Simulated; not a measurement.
# How long does r²SCAN take for C3H8OZn?

C3H8OZn has 13 atoms, and is taken here as neutral and with spin multiplicity 1. A run at the r²SCAN-D4/def2-SVP level (127 basis functions) needed 2.9 s, on 2 threads of an Arm Neoverse V1. Every run below took under ten seconds.

Neighbour distances: C–O 1.42 Å, C–C 1.52 Å, O–H 0.97 Å, C–H 1.09 to 1.11 Å. No bond of normal length joins C3H8O and Zn, which come within 2.33 Å. Single points, run with an electronic-structure code. Each run used 2 threads of an Arm Neoverse V1.
- r²SCAN-D4 (def2-SVP, 127 functions; no search from other starts): 2.9 s; energy −1973.20333 hartree
- HF (STO-3G, 46 functions): 2.4 s; energy −1947.89710 hartree

No ratio is drawn from the two times, since the runs differ in settings.

The r²SCAN-D4/def2-SVP run was launched with `dft run input.yaml --threads 2 --pin off --max-ram 4350MiB --events-out events.jsonl --progress --plain --runs-dir runs`.

Each time is the wall time of a single run on a host shared with other jobs, which makes it rough. The program was a development build of December 2026, and later builds may differ in speed. Unless noted, its times include a search for a lower state from other starts. Results belong to these settings; their convergence is not shown here.
